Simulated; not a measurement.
# How long does PBE0 take for Ga2H6O6?

Ga2H6O6 has 14 atoms, and is taken here as neutral and with spin multiplicity 3, which need not be its ground state. A run at the PBE0-D4/def2-TZVP level (318 basis functions) finished in 25 s, on 4 threads of an Arm Neoverse V2.

Neighbour distances: Ga–O 1.76 to 2.09 Å, O–O 1.44 Å, Ga–H 1.56 Å, O–H 0.96 to 1.02 Å. Single points, run with an electronic-structure code. Settings: def2-TZVP (318 functions); unrestricted; no search from other starts. Each run used 4 threads of an Arm Neoverse V2.

| Method | Energy (hartree) | Wall time | Notes |
| --- | --- | --- | --- |
| PBE-D4 | −4303.75867 | 13 s | started from an earlier run |
| r²SCAN-D4 | −4304.56667 | 27 s | started from an earlier run |
| PBE0-D4 | −4303.80708 | 25 s |  |

No ratio to PBE-D4 is drawn for r²SCAN-D4 or PBE0-D4, because of different settings or a start from an earlier run.

The PBE0-D4 run was launched with `dft run in.yaml --threads 4 --pin off --events-out ev --progress --plain --max-ram 4787MiB`.

Each time is the wall time of a single run on a host shared with other jobs, which makes it rough. The program was a development build of December 2026, and later builds may differ in speed. Results belong to these settings; their convergence is not shown here.
